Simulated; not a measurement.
# What r²SCAN and CCSD(T) cost for C4H11BSi2

C4H11BSi2 (SMILES C=C1[SiH2]BC[SiH]1C) has 18 atoms, and is taken here as neutral and with spin multiplicity 1. A run at the CCSD(T)/def2-SVP level (161 basis functions) finished in 36 s, on 4 threads of an Arm Neoverse V1.

Neighbour distances include: Si–C 1.88 to 1.92 Å, B–Si 2.04 Å, C–C 1.35 Å, B–C 1.55 Å. Single points, run with an electronic-structure code. Hardware for each run: 4 threads of an Arm Neoverse V1.

| Method | Basis | Energy (hartree) | Correlation energy (hartree) | Wall time | Notes |
| --- | --- | --- | --- | --- | --- |
| MP2 | def2-TZVPP (393 functions) | −761.49961 | −1.00908 | 14 s | 15 frozen orbitals |
| CCSD(T) | def2-SVP (161 functions) | −761.03128 | −0.94311 | 36 s | 15 frozen orbitals |

No ratio is drawn from the two times, since the runs differ in settings.

Another geometry was used too. Neighbour distances include: Si–C 1.89 to 1.93 Å, B–Si 1.96 Å, C–C 1.33 Å, B–C 1.55 Å. Single point, run with an electronic-structure code. Settings: def2-SVP (161 functions); no search from other starts. r²SCAN-D4 took 2.4 s on 4 threads of an Arm Neoverse V1. Result: energy −762.36430 hartree.

The CCSD(T)/def2-SVP run was launched with `dft run input.yaml --threads 4 --pin off --max-ram 7830MiB --events-out events.jsonl --progress --plain --runs-dir runs`.

Each time is the wall time of a single run on a host shared with other jobs, which makes it rough. The times of the program are those of a development build of December 2026. Unless noted, its times include a search for a lower state from other starts. Results belong to these settings; their convergence is not shown here.
